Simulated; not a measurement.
# C5H5F3N2 at 2 levels of theory: results, times and hardware

C5H5F3N2 (SMILES Cc1ccn(C(F)(F)F)n1) has 15 atoms, and is taken here as neutral and with spin multiplicity 1. A run at the r²SCAN-D4/def2-SVP level (165 basis functions) finished in 8.2 s, on 2 threads of an Intel Xeon at 2.5 GHz (Skylake/Cascade Lake). Every run below took under ten seconds.

Neighbour distances include: C–F 1.34 Å, N–N 1.35 Å, C–N 1.31 to 1.40 Å, C–C 1.36 to 1.48 Å. Single points, run with an electronic-structure code. Hardware for each run: 2 threads of an Intel Xeon at 2.5 GHz (Skylake/Cascade Lake).

| Method | Basis | Energy (hartree) | HOMO–LUMO gap (eV) | Wall time | Notes |
| --- | --- | --- | --- | --- | --- |
| r²SCAN-D4 | def2-SVP (165 functions) | −601.82394 | 5.62 | 8.2 s | no search from other starts |
| HF | STO-3G (55 functions) | −591.51939 | – | 1.5 s |  |

No ratio is drawn from the two times, since the runs differ in settings.

The r²SCAN-D4/def2-SVP run was launched with `dft run input.yaml --threads 2 --pin off --max-ram 5220MiB --events-out events.jsonl --progress --plain --runs-dir runs`.

Each time is the wall time of a single run on a shared host, where other jobs can slow it. The program was a development build of December 2026, and later builds may differ in speed. Unless noted, its times include a search for a lower state from other starts. The results hold for the settings shown, and need not be converged.
